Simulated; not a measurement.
# NaMnCl3 at 2 levels of theory: results, times and hardware

The system is a crystal of composition NaMnCl3. A run at the r²SCAN level (10 atoms, 4×4×6 k mesh) needed 3.1 min, on 1 thread of an Arm Neoverse V1. Every run below took under five minutes.

Starting cell: 10 atoms, space group P4/mbm, edges of 6.870, 6.870 and 4.953 Å, angles of 90°, 23.38 Å³ per atom. Relaxation of cell and atoms, computed with an electronic-structure code. Further output: populations. Settings: plane waves to 420 eV with PAW; a 2×2×3 k mesh; spin-polarised. PBE took 58 s on 1 thread of an Arm Neoverse V1. Result: relaxed volume 23.85 Å³/atom, gap 1.31 eV, net moment 10.00 μB.

Another cell: 10 atoms, space group P4/mbm, edges of 6.905, 6.905 and 4.989 Å, angles of 90°, 23.79 Å³ per atom. Single point with forces, stress and populations, run with an electronic-structure code. Settings: plane waves to 500 eV with PAW; a 4×4×6 k mesh; spin-polarised. r²SCAN took 3.1 min on 1 thread of an Arm Neoverse V1. Result: gap 2.31 eV, pressure −0.7 GPa, largest force 0.016 eV/Å, net moment 10.00 μB.

The r²SCAN run was launched with `dft run input.yaml --threads 1 --pin off --max-ram 2560MiB --backend cpu --events-out ev --progress --plain --runs-dir out`.

Times are wall-clock times, each measured once on a shared host, where other jobs can slow it. The times of the program are those of a development build of December 2026. With spin, its times can include a search for a lower state. Gaps are read on the k mesh, which can miss the band edges. Some runs may not have reached the lowest state. The results hold for the settings shown, and need not be converged.
